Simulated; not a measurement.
# C4H3N3S: results and run times by method

C4H3N3S (SMILES C1=Nc2nsnc2C1) has 11 atoms, and is taken here as neutral and with spin multiplicity 1. A run at the r²SCAN-D4/def2-SVP level (131 basis functions) finished in 2.2 s, on 4 threads of an Arm Neoverse V1.

Neighbour distances: N–S 1.63 to 1.65 Å, C–N 1.28 to 1.38 Å, C–C 1.43 to 1.52 Å, C–H 1.08 to 1.09 Å. Single points, computed with an electronic-structure code. Hardware for each run: 4 threads of an Arm Neoverse V1.
- r²SCAN-D4 (def2-SVP, 131 functions; no search from other starts): 2.2 s; energy −716.07001 hartree
- HF (STO-3G, 47 functions): 0.20 s; energy −705.70549 hartree

No cost ratio is given, since the runs differ in settings.

The r²SCAN-D4/def2-SVP run was launched with `dft run input.yaml --threads 4 --pin off --max-ram 7830MiB --events-out events.jsonl --progress --plain --runs-dir runs`.

Times are wall-clock times, each measured once on a shared host, where other jobs can slow it. The times of the program are those of a development build of December 2026. Unless noted, its times include a search for a lower state from other starts. The results hold for the settings shown, and need not be converged.
